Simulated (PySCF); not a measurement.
# The cost of calculations on C6H10FN

C6H10FN (SMILES C=NCC1CCC1F) has 18 atoms, and is taken here as neutral and with spin multiplicity 1. An NMR calculation at the PBE0/pcSseg-1 level (186 basis functions) took 28 s in PySCF, on 1 thread of an Arm Neoverse V2. Every run below took under a minute.

Neighbour distances: C–F 1.37 Å, C–N 1.25 to 1.43 Å, C–C 1.53 to 1.54 Å, C–H 1.08 to 1.10 Å. NMR calculations with field gradients, computed with PySCF 2.14.0 (with in-house routines). Settings: pcSseg-1 (186 functions); density fitting. Each one ran with 1 thread of an Arm Neoverse V2.
- LDA (continuum solvent, water; also a triplet excitation): 17 s; mean C shielding 111.1 ppm, mean H shielding 27.02 ppm, HOMO–LUMO gap 4.32 eV
- PBE0: 28 s; mean C shielding 118.8 ppm, mean H shielding 27.71 ppm, HOMO–LUMO gap 7.04 eV

No ratio is drawn from the two times, since the runs differ in settings.

Each time is the wall time of a single run on a shared host, where other jobs can slow it. The results hold for the settings shown, and need not be converged.
